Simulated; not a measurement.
# C36H20MnN4: results and run times by method

C36H20MnN4 has 61 atoms, and is taken here with a charge of +1 and with spin multiplicity 5, which need not be its ground state. A run at the PBE0-D4/def2-TZVP level (1405 basis functions) took 64 s, on one NVIDIA H100 GPU and 4 threads of an AMD EPYC 7R13 (Zen 3). Every run below took under five minutes.

Neighbour distances: Mn–N 2.01 to 2.04 Å, C–N 1.39 Å, C–C 1.38 to 1.45 Å, C–H 1.10 Å. Single points, computed with an electronic-structure code. Settings: def2-TZVP (1405 functions); unrestricted; no search from other starts; density fitting. Each run used one NVIDIA H100 GPU and 4 threads of an AMD EPYC 7R13 (Zen 3).
- PBE-D4 (started from an earlier run): 47 s; energy −2752.35699 hartree
- r²SCAN-D4 (started from an earlier run): 31 s; energy −2753.60029 hartree
- PBE0-D4: 64 s; energy −2752.41738 hartree

No ratio to PBE-D4 is drawn for r²SCAN-D4 or PBE0-D4, because of different settings or a start from an earlier run.

The PBE0-D4 run was launched with `dft run in.yaml --threads 4 --pin off --events-out ev --progress --plain --max-ram 46080MiB --backend cuda --devices 0, --max-vram 37GiB`.

Each time is the wall time of a single run on a host shared with other jobs, which makes it rough. Other jobs may have used the GPU too. The times of the program are those of a development build of December 2026. Results belong to these settings; their convergence is not shown here.
